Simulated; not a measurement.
# What r²SCAN and CCSD(T) cost for C4HClF3NS

C4HClF3NS (SMILES FC(F)(F)c1cnc(Cl)s1) has 11 atoms, and is taken here as neutral and with spin multiplicity 1. A run at the CCSD(T)/def2-SVP level (153 basis functions) finished in 2.9 min, on 2 threads of an Intel Xeon at 2.5 GHz (Skylake/Cascade Lake). Every run below took under five minutes.

Neighbour distances include: C–Cl 1.72 Å, C–S 1.74 to 1.76 Å, C–F 1.35 Å, C–N 1.30 to 1.37 Å. Single points, computed with an electronic-structure code. Each run used 2 threads of an Intel Xeon at 2.5 GHz (Skylake/Cascade Lake).
- MP2 (def2-TZVPP, 346 functions; 18 frozen orbitals): 56 s; energy −1363.98359 hartree, correlation energy −1.92181 hartree
- CCSD(T) (def2-SVP, 153 functions; 18 frozen orbitals): 2.9 min; energy −1362.72890 hartree, correlation energy −1.57714 hartree

No cost ratio is given, since the runs differ in settings.

Another geometry was used too. Neighbour distances include: C–Cl 1.68 Å, C–S 1.73 to 1.76 Å, C–F 1.34 Å, C–N 1.29 to 1.35 Å. Single point, computed with an electronic-structure code. Settings: def2-SVP (153 functions); no search from other starts. r²SCAN-D4 took 7.2 s on 2 threads of an Intel Xeon at 2.5 GHz (Skylake/Cascade Lake). Result: energy −1364.75669 hartree, HOMO–LUMO gap 4.38 eV.

The CCSD(T)/def2-SVP run was launched with `dft run input.yaml --threads 2 --pin off --max-ram 5220MiB --events-out events.jsonl --progress --plain --runs-dir runs`.

Each time is the wall time of a single run on a shared host, where other jobs can slow it. The program was a development build of December 2026, and later builds may differ in speed. Unless noted, its times include a search for a lower state from other starts. The results hold for the settings shown, and need not be converged.
